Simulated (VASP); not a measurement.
# How long does r²SCAN take for Be4NiAl?

The system is a crystal of composition Be4NiAl. A run at the r²SCAN level (6 atoms, 7×7×7 k mesh) finished in 2.8 min in VASP, with 1 MPI rank on an Intel Xeon Platinum 8124M (Skylake/Cascade Lake).

Cell: 6 atoms, space group F-43m, edges of 4.242 Å, angles of 60°, 8.99 Å³ per atom. Single points with forces and stress, run with VASP 6.6.1. Settings: plane waves to 520 eV with PAW (Al, Be, Ni).

| Method | k mesh | Gap (eV) | Pressure (GPa) | Largest force (eV/Å) | Wall time | Hardware | Notes |
| --- | --- | --- | --- | --- | --- | --- | --- |
| PBE | 6×6×6 | none | 2.4 | 0.094 | 22 s | 1 MPI rank, AMD EPYC 9R14 (Zen 4) | no spin polarisation; also fields on a grid |
| PBEsol | 7×7×7 | none | −0.2 | 0.079 | 52 s | 1 MPI rank, Intel Xeon Platinum 8124M (Skylake/Cascade Lake) | spin-polarised; also populations and fields on a grid |
| r²SCAN | 7×7×7 | none | 0.4 | 0.097 | 2.8 min | 1 MPI rank, Intel Xeon Platinum 8124M (Skylake/Cascade Lake) | spin-polarised; also populations |

No ratio to PBE is drawn for r²SCAN, since the runs differ in hardware and settings. The time of r²SCAN includes a first step with PBE, which took 43 s.

Each step of the r²SCAN run was launched with `mpirun -np 1 vasp_std > vasp.out`.

Each time is the wall time of a single run on a shared host, where other jobs can slow it. Some runs may not have reached the lowest state. The results hold for the settings shown, and need not be converged.
